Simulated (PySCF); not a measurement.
# The cost of calculations on C7H10NP

C7H10NP (SMILES Cc1cn(C2CC2)cp1) has 19 atoms, and is taken here as neutral and with spin multiplicity 1. An NMR calculation at the PBE0/pcSseg-1 level (210 basis functions) needed 29 s in PySCF, on 1 thread of an Arm Neoverse V2. Every run below took under a minute.

Neighbour distances: C–P 1.72 to 1.79 Å, C–N 1.36 to 1.43 Å, C–C 1.37 to 1.50 Å, C–H 1.09 to 1.10 Å. NMR calculations, run with PySCF 2.14.0 (with in-house routines). Settings: pcSseg-1 (210 functions); density fitting. Hardware for each run: 1 thread of an Arm Neoverse V2.
- KT3: 44 s; mean C shielding 114.5 ppm, mean H shielding 28.44 ppm, HOMO–LUMO gap 4.23 eV
- PBE0 (continuum solvent, water): 29 s; mean C shielding 110.4 ppm, mean H shielding 28.15 ppm, HOMO–LUMO gap 6.04 eV

No ratio is drawn from the two times, since the runs differ in settings.

Times are wall-clock times, each measured once on a host shared with other jobs, which makes it rough. Results belong to these settings; their convergence is not shown here.
